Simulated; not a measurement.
# Timings for C3H7BrGe: r²SCAN, CCSD(T) and more

C3H7BrGe (SMILES [GeH3][C]1(Br)CC1) has 12 atoms, and is taken here as neutral and with spin multiplicity 1. A run at the CCSD(T)/def2-SVP level (141 basis functions) finished in 51 s, on 2 threads of an Intel Xeon Platinum 8259CL (Cascade Lake).

Neighbour distances include: C–Br 1.95 Å, Ge–C 1.95 Å, C–C 1.50 Å, Ge–H 1.53 to 1.54 Å. Single points, computed with an electronic-structure code. Hardware for each run: 2 threads of an Intel Xeon Platinum 8259CL (Cascade Lake).
- MP2 (def2-TZVPP, 287 functions; 21 frozen orbitals): 19 s; energy −4766.50519 hartree, correlation energy −1.04818 hartree
- CCSD(T) (def2-SVP, 141 functions; 21 frozen orbitals): 51 s; energy −4765.70146 hartree, correlation energy −0.95019 hartree

No ratio is drawn from the two times, since the runs differ in settings.

Another geometry was used too. Neighbour distances include: C–Br 1.95 Å, Ge–C 1.96 Å, C–C 1.49 Å, Ge–H 1.49 to 1.50 Å. Single point, computed with an electronic-structure code. Settings: def2-SVP (141 functions); no search from other starts. r²SCAN-D4 took 3.3 s on 2 threads of an Intel Xeon Platinum 8259CL (Cascade Lake). Result: energy −4768.90130 hartree, HOMO–LUMO gap 5.65 eV.

The CCSD(T)/def2-SVP run was launched with `dft run input.yaml --threads 2 --pin off --max-ram 5220MiB --events-out events.jsonl --progress --plain --runs-dir runs`.

Each time is the wall time of a single run on a shared host, where other jobs can slow it. The times of the program are those of a development build of December 2026. Unless noted, its times include a search for a lower state from other starts. Results belong to these settings; their convergence is not shown here.
